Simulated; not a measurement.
# TiHO at 12 levels of theory: results, times and hardware

TiHO has 3 atoms, and is taken here as neutral and with spin multiplicity 4, which need not be its ground state. A run at the CCSDT(Q)/def2-TZVPP level (109 basis functions) finished in 66 s, on one NVIDIA H100 GPU and 2 threads of an AMD EPYC 7R13 (Zen 3).

Neighbour distances: Ti–O 1.61 Å, Ti–H 1.79 Å. Single points, computed with an electronic-structure code.

| Method | Basis | Energy (hartree) | Correlation energy (hartree) | Wall time | Hardware | Notes |
| --- | --- | --- | --- | --- | --- | --- |
| PBE | def2-TZVPP (109 functions) | −924.89900 | – | 6.0 s | 1 × NVIDIA H100 + 2 threads, AMD EPYC 7R13 (Zen 3) | unrestricted |
| revPBE | def2-TZVPP (109 functions) | −925.08003 | – | 4.1 s | 1 × NVIDIA H100 + 2 threads, AMD EPYC 7R13 (Zen 3) | unrestricted |
| r²SCAN | def2-TZVPP (109 functions) | −925.12519 | – | 6.5 s | 1 × NVIDIA H100 + 2 threads, AMD EPYC 7R13 (Zen 3) | unrestricted |
| HF | def2-TZVPP (109 functions) | −923.79661 | – | 36 s | 1 thread, AMD EPYC 7R13 (Zen 3) | unrestricted |
| B3LYP | def2-TZVPP (109 functions) | −925.20186 | – | 2.3 s | 1 × NVIDIA H100 + 2 threads, AMD EPYC 7R13 (Zen 3) | unrestricted |
| PBE0 | def2-TZVPP (109 functions) | −924.89747 | – | 2.1 s | 1 × NVIDIA H100 + 2 threads, AMD EPYC 7R13 (Zen 3) | unrestricted |
| ωB97M-V | def2-TZVPP (109 functions) | −925.08280 | – | 4.6 s | 1 × NVIDIA H100 + 2 threads, AMD EPYC 7R13 (Zen 3) | unrestricted |
| B2PLYP | def2-TZVPP (109 functions) | −924.85467 | – | 4.5 s | 1 × NVIDIA H100 + 2 threads, AMD EPYC 7R13 (Zen 3) | 10 frozen orbitals; unrestricted |
| MP2 | def2-SVP (50 functions) | −923.95442 | −0.37611 | 22 s | 1 thread, Arm Neoverse N1 | no frozen orbitals; restricted open-shell; also forces |
| RPA@PBE | def2-TZVPP (109 functions) | −924.30307 | −0.62019 | 4.2 s | 1 × NVIDIA H100 + 2 threads, AMD EPYC 7R13 (Zen 3) | 10 frozen orbitals; unrestricted |
| CCSD(T) | def2-TZVPP (109 functions) | −924.13430 | −0.36549 | 52 s | 1 × NVIDIA H100 + 2 threads, AMD EPYC 7R13 (Zen 3) | 10 frozen orbitals; unrestricted |
| CCSD(T) | def2-QZVPP (180 functions) | −924.17412 | −0.38598 | 89 s | 1 × NVIDIA H100 + 2 threads, AMD EPYC 7R13 (Zen 3) | 10 frozen orbitals; unrestricted |
| CCSDT(Q) | def2-TZVPP (109 functions) | −924.13824 | −0.36942 | 66 s | 1 × NVIDIA H100 + 2 threads, AMD EPYC 7R13 (Zen 3) | 10 frozen orbitals; unrestricted |

No ratio to PBE/def2-TZVPP is drawn for the higher levels, because of different hardware or settings or searches for a lower state. Some correlated runs don't start from the lowest Hartree–Fock determinant. CCSDT(Q)/def2-TZVPP lies 3.94 millihartree below CCSD(T)/def2-TZVPP. The T1 diagnostic reaches 0.069, so coupled cluster is less dependable here than usual.

The CCSDT(Q)/def2-TZVPP run was launched with `dft run in.yaml --threads 2 --pin off --events-out ev --progress --plain --max-ram 16896MiB --backend cuda --devices 0, --max-vram 18GiB`.

Times are wall-clock times, each measured once on a shared host, where other jobs can slow it. Other jobs may have used the GPU too. The program was a development build of December 2026, and later builds may differ in speed. Unless noted, its times include a search for a lower state from other starts. The results hold for the settings shown, and need not be converged.
